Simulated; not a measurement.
BGeSi2NH10: results and run times by method

BGeSi2NH10 has 15 atoms, and is taken here as neutral and with spin multiplicity 1. A run at the r²SCAN-D4/def2-SVP level (146 basis functions) took 6.6 s, on 2 threads of an Intel Xeon at 2.5 GHz (Skylake/Cascade Lake). Every run below took under ten seconds.

Neighbour distances include: Ge–Si 2.35 Å, Si–N 1.70 to 1.79 Å, B–Si 1.96 Å, Ge–H 1.52 to 1.59 Å. Single points, run with an electronic-structure code. Hardware for each run: 2 threads of an Intel Xeon at 2.5 GHz (Skylake/Cascade Lake).

Method     Basis                     Energy (hartree)  HOMO–LUMO gap (eV)  Wall time  Notes
r²SCAN-D4  def2-SVP (146 functions)  −2740.98646       3.66                6.6 s      no search from other starts
HF         STO-3G (56 functions)     −2706.92399       –                   1.5 s

No ratio is drawn from the two times, since the runs differ in settings.

The r²SCAN-D4/def2-SVP run was launched with:
    dft run input.yaml --threads 2 --pin off --max-ram 5220MiB --events-out events.jsonl --progress --plain --runs-dir runs

Each time is the wall time of a single run on a shared host, where other jobs can slow it. The times of the program are those of a development build of December 2026. Unless noted, its times include a search for a lower state from other starts. The results hold for the settings shown, and need not be converged.
